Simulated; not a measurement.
# How long does CCSD(T) take for CHF2Si?

CHF2Si has 5 atoms, and is taken here as neutral and with spin multiplicity 2. A run at the CCSD(T)/def2-TZVPP level (149 basis functions) took 1.8 min, on 2 threads of an Arm Neoverse V2. Every run below took under five minutes.

Neighbour distances: Si–F 1.57 Å, Si–C 1.66 Å, C–H 1.07 Å. Single points, computed with an electronic-structure code. Settings: def2-TZVPP (149 functions); unrestricted. Hardware for each run: 2 threads of an Arm Neoverse V2.
- PBE-D4: 4.2 s; energy −527.60038 hartree
- r²SCAN-D4: 9.0 s; energy −527.86164 hartree
- B3LYP-D4: 4.4 s; energy −528.01215 hartree
- PBE0-D4: 4.7 s; energy −527.62674 hartree
- ωB97M-V: 28 s; energy −527.90589 hartree
- CCSD(T) (8 frozen orbitals): 1.8 min; energy −527.15769 hartree, correlation energy −0.77376 hartree

No ratio to PBE-D4 is drawn for the higher levels, because of different settings or searches for a lower state. ⟨S²⟩ of the unrestricted determinant reaches 1.06, against 0.75 for a pure spin state.

The CCSD(T) run was launched with `dft run in.yaml --threads 2 --pin off --events-out ev --progress --plain --max-ram 4352MiB`.

Times are wall-clock times, each measured once on a shared host, where other jobs can slow it. The program was a development build of December 2026, and later builds may differ in speed. Unless noted, its times include a search for a lower state from other starts. The results hold for the settings shown, and need not be converged.
